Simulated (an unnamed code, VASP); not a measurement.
RbAlH4 at 2 levels of theory: results, times and hardware

The system is a crystal of composition RbAlH4. A relaxation of cell and atoms at the r²SCAN+rVV10 level (6 atoms, 6×6×6 k mesh) needed 31 min in VASP, with 1 MPI rank on an AMD EPYC 9R14 (Zen 4).

Starting cell: 6 atoms, space group I-4, edges of 5.183 Å, angles of 99.3°, 99.3° and 132.5°, 15.67 Å³ per atom. Relaxation of cell and atoms, computed with VASP 6.6.1. Settings: plane waves to 550 eV with PAW (Al, H, Rb_sv); a 6×6×6 k mesh; no spin polarisation. r²SCAN+rVV10 took 31 min with 1 MPI rank on an AMD EPYC 9R14 (Zen 4). Result: relaxed volume 15.87 Å³/atom, gap 5.11 eV.

The time of r²SCAN+rVV10 includes a first relaxation with PBE, which took 5.5 min.

Starting cell: 6 atoms, space group I-4, edges of 5.163 Å, angles of 122.7°, 122.7° and 85.4°, 15.51 Å³ per atom. Relaxation of cell and atoms, computed with the unnamed code. Further output: fields on a grid. Settings: plane waves to 420 eV with PAW; a 6×6×6 k mesh; no spin polarisation; PBEsol. Result: relaxed volume 15.71 Å³/atom, gap 4.38 eV.

Each step of the r²SCAN+rVV10 run was launched with:
    mpirun -np 1 vasp_std > vasp.out

Each time is the wall time of a single run on a host shared with other jobs, which makes it rough. The unnamed code was a development build of December 2026. Gaps are read on the k mesh, which can miss the band edges. Results belong to these settings; their convergence is not shown here.
